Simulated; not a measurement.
# C4H11GaO at 3 levels of theory: results, times and hardware

C4H11GaO (SMILES CO[CH2][Ga]([CH3])[CH3]) has 17 atoms, and is taken here as neutral and with spin multiplicity 1. A run at the CCSD(T)/def2-SVP level (157 basis functions) took 2.3 min, on 2 threads of an Intel Xeon at 2.5 GHz (Skylake/Cascade Lake). Every run below took under five minutes.

Neighbour distances: Ga–C 1.99 to 2.02 Å, C–O 1.40 to 1.42 Å, C–H 1.10 to 1.11 Å. Single points, run with an electronic-structure code. Each run used 2 threads of an Intel Xeon at 2.5 GHz (Skylake/Cascade Lake).
- MP2 (def2-TZVPP, 357 functions; 14 frozen orbitals): 41 s; energy −2157.22987 hartree, correlation energy −1.18142 hartree
- CCSD(T) (def2-SVP, 157 functions; 14 frozen orbitals): 2.3 min; energy −2156.60249 hartree, correlation energy −1.06818 hartree

No ratio is drawn from the two times, since the runs differ in settings.

Another geometry was used too. Neighbour distances: Ga–C 2.05 to 2.09 Å, C–O 1.39 to 1.43 Å, C–H 1.09 to 1.11 Å. Single point, computed with an electronic-structure code. Settings: def2-SVP (157 functions); no search from other starts. r²SCAN-D4 took 5.7 s on 2 threads of an Intel Xeon at 2.5 GHz (Skylake/Cascade Lake). Result: energy −2158.52288 hartree, HOMO–LUMO gap 3.77 eV.

The CCSD(T)/def2-SVP run was launched with `dft run input.yaml --threads 2 --pin off --max-ram 5220MiB --events-out events.jsonl --progress --plain --runs-dir runs`.

Each time is the wall time of a single run on a shared host, where other jobs can slow it. The times of the program are those of a development build of December 2026. Unless noted, its times include a search for a lower state from other starts. The results hold for the settings shown, and need not be converged.
